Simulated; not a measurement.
# What HF and r²SCAN cost for COTeZn

COTeZn has 4 atoms, and is taken here as neutral and with spin multiplicity 1. A run at the r²SCAN-D4/def2-SVP level (85 basis functions) needed 1.8 s, on 2 threads of an Arm Neoverse V1. Every run below took under ten seconds.

Neighbour distances: C–Te 1.95 Å, Zn–C 2.25 Å, C–O 1.18 Å. Single points, run with an electronic-structure code. Hardware for each run: 2 threads of an Arm Neoverse V1.
- r²SCAN-D4 (def2-SVP, 85 functions; no search from other starts; core potential): 1.8 s; energy −2160.39844 hartree
- HF (STO-3G, 55 functions): 3.9 s; energy −8415.53862 hartree

No cost ratio is given, since the runs differ in settings.

The r²SCAN-D4/def2-SVP run was launched with `dft run input.yaml --threads 2 --pin off --max-ram 4350MiB --events-out events.jsonl --progress --plain --runs-dir runs`.

Each time is the wall time of a single run on a host shared with other jobs, which makes it rough. The times of the program are those of a development build of December 2026. Unless noted, its times include a search for a lower state from other starts. The results hold for the settings shown, and need not be converged.
